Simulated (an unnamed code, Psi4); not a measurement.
# GeBrF3: results and run times by method

GeBrF3 (SMILES [F][Ge]([F])([F])[Br]) has 5 atoms, and is taken here as neutral and with spin multiplicity 1. A run at the CCSD(T)/def2-TZVPP level (189 basis functions) needed 39 s in the unnamed code, on 4 threads of an Arm Neoverse V1.

Neighbour distances: Ge–Br 2.24 Å, Ge–F 1.70 Å. Single points, run with the unnamed code. Each one ran with 4 threads of an Arm Neoverse V1.

| Method | Basis | Energy (hartree) | Correlation energy (hartree) | HOMO–LUMO gap (eV) | Dipole (D) | Wall time | Notes |
| --- | --- | --- | --- | --- | --- | --- | --- |
| BLYP-D4 | def2-TZVPP (189 functions) | −4951.06044 | – | 5.27 | – | 1.4 s |  |
| revPBE-D4 | def2-TZVPP (189 functions) | −4950.50803 | – | 5.50 | – | 1.4 s |  |
| B97M-V | def2-TZVPP (189 functions) | −4950.03032 | – | 6.24 | – | 5.5 s |  |
| r²SCAN-D4 | def2-TZVPP (189 functions) | −4950.84920 | – | 6.10 | 1.59 | 3.5 s | also forces |
| BHLYP-D4 | def2-TZVPP (189 functions) | −4950.85942 | – | 10.13 | – | 2.8 s |  |
| HSE06-D4 | def2-TZVPP (189 functions) | −4950.14192 | – | 7.08 | – | 2.8 s |  |
| PBE0-D4 | def2-TZVPP (189 functions) | −4950.14830 | – | 7.86 | – | 2.3 s |  |
| PBE-QIDH | def2-TZVPP (189 functions) | −4949.48087 | – | – | – | 4.2 s | 21 frozen orbitals |
| MP2 | def2-QZVPP (349 functions) | −4948.42827 | −1.91376 | – | – | 14 s | 21 frozen orbitals |
| RPA@PBE | def2-TZVPP (189 functions) | −4948.17058 | −1.85243 | – | – | 4.0 s | 21 frozen orbitals |
| CCSD(T) | def2-TZVPP (189 functions) | −4947.70467 | −1.29672 | – | – | 39 s | 21 frozen orbitals |

With matching settings and hardware, PBE-QIDH/def2-TZVPP took about 2.9 times as long as BLYP-D4/def2-TZVPP, RPA@PBE/def2-TZVPP about 2.7 times and CCSD(T)/def2-TZVPP about 27 times. No ratio to BLYP-D4/def2-TZVPP is drawn for r²SCAN-D4/def2-TZVPP or MP2/def2-QZVPP, since the runs differ in settings.

Neighbour distances: Ge–Br 2.24 Å, Ge–F 1.70 Å. Single points, run with Psi4 1.11. Settings: density fitting. Hardware for each run: 2 threads of an AMD EPYC 7R43 (Zen 3).

| Method | Basis | Energy (hartree) | Correlation energy (hartree) | HOMO–LUMO gap (eV) | Dipole (D) | Notes |
| --- | --- | --- | --- | --- | --- | --- |
| PBE-D4 | def2-TZVPP (189 functions) | −4950.01097 | – | 5.42 | 1.57 |  |
| r²SCAN-D4 | def2-TZVPP (189 functions) | −4950.84922 | – | 6.10 | 1.59 |  |
| ωB97M-V | def2-TZVPP (189 functions) | −4950.66710 | – | 12.25 | 1.67 |  |
| MP2 | def2-QZVPP (349 functions) | −4948.42763 | −1.91328 | – | – | 21 frozen orbitals; density fitting for correlation |
| CCSD(T) | def2-TZVPP (189 functions) | −4947.70555 | −1.29772 | – | – | 21 frozen orbitals; density fitting for correlation |

No ratio to PBE-D4/def2-TZVPP is drawn for the higher levels, since the runs differ in settings.

The CCSD(T)/def2-TZVPP (unnamed code) run was launched with `dft run in.yaml --threads 4 --pin off --events-out ev --progress --plain --max-ram 10444MiB`.

Each time is the wall time of a single run on a shared host, where other jobs can slow it. The times of the unnamed code are those of a development build of December 2026. Unless noted, its times include a search for a lower state from other starts. Results belong to these settings; their convergence is not shown here.
